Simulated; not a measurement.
How long does CCSD(T) take for CH2AlNSe?

CH2AlNSe has 6 atoms, and is taken here as neutral and with spin multiplicity 1. A run at the CCSD(T)/def2-TZVPP level (180 basis functions) needed 53 s, on 2 threads of an Arm Neoverse V2. Every run below took under a minute.

Neighbour distances include: Al–Se 2.17 Å, Al–C 2.06 Å, C–N 1.16 Å, Al–H 1.57 Å. Single points, computed with an electronic-structure code. Hardware for each run: 2 threads of an Arm Neoverse V2.

Method        Basis                       Energy (hartree)  Correlation energy (hartree)  HOMO–LUMO gap (eV)  Dipole (D)  Wall time  Notes
BLYP-D4       def2-TZVPP (180 functions)  −2738.11574       –                             1.84                –           2.3 s
revPBE-D4     def2-TZVPP (180 functions)  −2737.82112       –                             1.91                –           1.9 s
B97M-V        def2-TZVPP (180 functions)  −2737.58008       –                             2.22                –           7.5 s
r²SCAN-D4     def2-TZVPP (180 functions)  −2737.99404       –                             2.17                6.42        4.6 s      also forces
CAM-B3LYP-D4  def2-TZVPP (180 functions)  −2738.16534       –                             5.67                –           3.3 s
HSE06-D4      def2-TZVPP (180 functions)  −2737.56656       –                             2.81                –           3.0 s
PBE0-D4       def2-TZVPP (180 functions)  −2737.57406       –                             3.56                –           2.6 s
B2PLYP        def2-TZVPP (180 functions)  −2737.51617       –                             –                   –           4.9 s      16 frozen orbitals
MP2           def2-QZVPP (333 functions)  −2736.35980       −1.00999                      –                   –           15 s       16 frozen orbitals
RPA@PBE       def2-TZVPP (180 functions)  −2736.30879       −1.07713                      –                   –           3.7 s      16 frozen orbitals
CCSD(T)       def2-TZVPP (180 functions)  −2736.02017       −0.72812                      –                   –           53 s       16 frozen orbitals

At the same numerical settings on the same kind of machine, B2PLYP/def2-TZVPP took about 2.2 times as long as BLYP-D4/def2-TZVPP, RPA@PBE/def2-TZVPP about 1.6 times and CCSD(T)/def2-TZVPP about 23 times. No ratio to BLYP-D4/def2-TZVPP is drawn for r²SCAN-D4/def2-TZVPP or MP2/def2-QZVPP, since the runs differ in settings.

The CCSD(T)/def2-TZVPP run was launched with:
    dft run in.yaml --threads 2 --pin off --events-out ev --progress --plain --max-ram 4352MiB

Each time is the wall time of a single run on a host shared with other jobs, which makes it rough. The program was a development build of December 2026, and later builds may differ in speed. Unless noted, its times include a search for a lower state from other starts. Results belong to these settings; their convergence is not shown here.
